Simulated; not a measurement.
# What PBE and PBE0 cost for Si3S4

Si3S4 has 7 atoms, and is taken here with a charge of −1 and with spin multiplicity 2. A run at the PBE0-D4/def2-TZVPD level (313 basis functions) finished in 29 s, on 4 threads of an Arm Neoverse V1. Every run below took under a minute.

Neighbour distances: Si–S 2.15 to 2.21 Å. Single points, run with an electronic-structure code. Settings: def2-TZVPD (313 functions); unrestricted; no search from other starts. Hardware for each run: 4 threads of an Arm Neoverse V1.
- LDA (started from an earlier run): 7.0 s; energy −2452.71308 hartree
- PBE-D4 (started from an earlier run): 14 s; energy −2460.50960 hartree
- PBE0-D4: 29 s; energy −2460.69541 hartree

No ratio to PBE-D4 is drawn for PBE0-D4, since the runs differ in settings. The highest filled level lies above zero in at least one run, where the extra charge is then held only by the finite basis.

The PBE0-D4 run was launched with `dft run in.yaml --threads 4 --pin off --events-out ev --progress --plain --max-ram 4787MiB`.

Times are wall-clock times, each measured once on a shared host, where other jobs can slow it. The program was a development build of December 2026, and later builds may differ in speed. Results belong to these settings; their convergence is not shown here.
